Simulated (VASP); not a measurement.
# The cost of calculations on PuPt2

The system is a crystal of composition PuPt2. A run at the r²SCAN level (6 atoms, 5×5×5 k mesh) finished in 61 min in VASP, with 4 MPI ranks on an Intel Xeon Platinum 8375C (Ice Lake).

Cell: 6 atoms, space group Fd-3m, edges of 5.450 Å, angles of 60°, 19.08 Å³ per atom. Single point with populations, run with VASP 6.6.1. Settings: plane waves to 800 eV with PAW (Pt, Pu); a 5×5×5 k mesh; spin-polarised; symmetry off. r²SCAN took 61 min with 4 MPI ranks on an Intel Xeon Platinum 8375C (Ice Lake). Result: no gap, pressure −1.1 GPa, net moment 10.84 μB.

The time of r²SCAN includes a first step with PBE, which took 17 min.

Another cell: 6 atoms, space group Fd-3m, edges of 5.397 Å, angles of 60°, 18.53 Å³ per atom. Single point with populations, run with VASP 6.6.1. Settings: plane waves to 510 eV with PAW (Pt, Pu); a 10×10×10 k mesh; spin-polarised. PBE took 15 min with 1 MPI rank on an Intel Xeon Platinum 8488C (Sapphire Rapids). Result: no gap, pressure 5.0 GPa, net moment 10.29 μB.

Each step of the r²SCAN run was launched with `mpirun -np 4 vasp_std > vasp.out`.

Times are wall-clock times, each measured once on a host shared with other jobs, which makes it rough. Some runs may not have reached the lowest state. Results belong to these settings; their convergence is not shown here.
